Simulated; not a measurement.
C8H20GeO3: results and run times by method

C8H20GeO3 has 32 atoms, and is taken here with a charge of +1 and with spin multiplicity 2. A run at the PBE0-D4/def2-SVP level (286 basis functions) needed 47 s, on 4 threads of an Arm Neoverse V2. Every run below took under a minute.

Neighbour distances include: Ge–O 1.79 to 1.81 Å, Ge–C 1.95 Å, C–O 1.42 to 1.43 Å, C–C 1.52 to 1.53 Å. Single points, run with an electronic-structure code. Settings: def2-SVP (286 functions); unrestricted; no search from other starts. Each run used 4 threads of an Arm Neoverse V2.

Method   Energy (hartree)  Wall time  Notes
PBE-D4   −2617.68444       41 s       started from an earlier run
PBE0-D4  −2617.77225       47 s

No ratio is drawn from the two times, since the runs differ in settings.

The PBE0-D4 run was launched with:
    dft run in.yaml --threads 4 --pin off --events-out ev --progress --plain --max-ram 6963MiB

Times are wall-clock times, each measured once on a shared host, where other jobs can slow it. The times of the program are those of a development build of December 2026. The results hold for the settings shown, and need not be converged.
